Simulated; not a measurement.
How long does B2PLYP take for C4H12CuN2P?

C4H12CuN2P has 20 atoms, and is taken here with a charge of +1 and with spin multiplicity 2. A run at the B2PLYP/def2-TZVP level (340 basis functions) needed 54 s, on 4 threads of an Arm Neoverse N1, building on an earlier run.

Neighbour distances include: Cu–P 2.13 Å, Cu–N 2.04 Å, Cu–C 2.44 Å, C–N 1.34 to 1.44 Å. Single points, computed with an electronic-structure code. Settings: def2-TZVP (340 functions); unrestricted; no search from other starts. Each run used 4 threads of an Arm Neoverse N1.

Method   Energy (hartree)  Wall time  Notes
PBE-D4   −2250.19010       23 s       started from an earlier run
PBE0-D4  −2250.23292       46 s
B2PLYP   −2250.23695       54 s       20 frozen orbitals; started from an earlier run

No ratio to PBE-D4 is drawn for PBE0-D4 or B2PLYP, because of different settings or a start from an earlier run.

The B2PLYP run was launched with:
    dft run in.yaml --threads 4 --pin off --events-out ev --progress --plain --max-ram 4787MiB

Times are wall-clock times, each measured once on a host shared with other jobs, which makes it rough. The program was a development build of December 2026, and later builds may differ in speed. The results hold for the settings shown, and need not be converged.
